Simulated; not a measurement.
# What PBE and MP2 cost for Mo6

Mo6 has 6 atoms, and is taken here with a charge of −1 and with spin multiplicity 2. A run at the MP2/def2-TZVPD level (240 basis functions) took 27 s, on 4 threads of an Arm Neoverse V2, building on an earlier run. Every run below took under five minutes.

Neighbour distances: Mo–Mo 2.15 to 3.49 Å. Single points, computed with an electronic-structure code. Settings: def2-TZVPD (240 functions); unrestricted; no search from other starts; core potential; started from an earlier run. Each one ran with 4 threads of an Arm Neoverse V2.

| Method | Energy (hartree) | Correlation energy (hartree) | Wall time | Notes |
| --- | --- | --- | --- | --- |
| PBE-D4 | −409.50156 | – | 54 s | also forces |
| r²SCAN-D4 | −409.45136 | – | 2.0 min |  |
| BHLYP-D4 | −408.37214 | – | 54 s |  |
| LC-ωPBE | −409.02605 | – | 68 s |  |
| PBE0-D4 | −409.12059 | – | 2.2 min |  |
| MP2 | −407.40003 | −2.32237 | 27 s | no frozen orbitals |

No ratio to PBE-D4 is drawn for the higher levels, since the runs differ in settings. The highest filled level lies above zero in at least one run, where the extra charge is then held only by the finite basis. ⟨S²⟩ of the unrestricted determinant reaches 12.28, against 0.75 for a pure spin state.

The MP2 run was launched with `dft run in.yaml --threads 4 --pin off --events-out ev --progress --plain --max-ram 4787MiB`.

Times are wall-clock times, each measured once on a shared host, where other jobs can slow it. The program was a development build of December 2026, and later builds may differ in speed. Results belong to these settings; their convergence is not shown here.
